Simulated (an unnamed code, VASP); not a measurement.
How long does r²SCAN take for Cr2I?

The system is a crystal of composition Cr2I. A run at the r²SCAN level (6 atoms, 4×4×4 k mesh) needed 56 s in the unnamed code, on 1 thread of an Arm Neoverse V1.

Cell: 6 atoms, space group Fd-3m, edges of 5.919 Å, angles of 60°, 24.44 Å³ per atom. Single point with populations, run with VASP 6.6.1. Settings: plane waves to 520 eV with PAW (Cr_pv, I); an 8×8×8 k mesh; spin-polarised; PBE. Result: no gap, pressure 0.0 GPa, net moment 18.15 μB.

Another cell: 6 atoms, space group Fd-3m, edges of 6.311 Å, angles of 60°, 29.62 Å³ per atom. Single point with forces, stress and populations, computed with the unnamed code. Settings: plane waves to 500 eV with PAW; a 4×4×4 k mesh; spin-polarised. r²SCAN took 56 s on 1 thread of an Arm Neoverse V1. Result: no gap, pressure 73.2 GPa, net moment 9.46 μB.

The r²SCAN run was launched with:
    dft run input.yaml --threads 1 --pin off --max-ram 2560MiB --backend cpu --events-out ev --progress --plain --runs-dir out

Times are wall-clock times, each measured once on a host shared with other jobs, which makes it rough. The unnamed code was a development build of December 2026, and later builds may differ in speed. Some runs may not have reached the lowest state. Results belong to these settings; their convergence is not shown here.
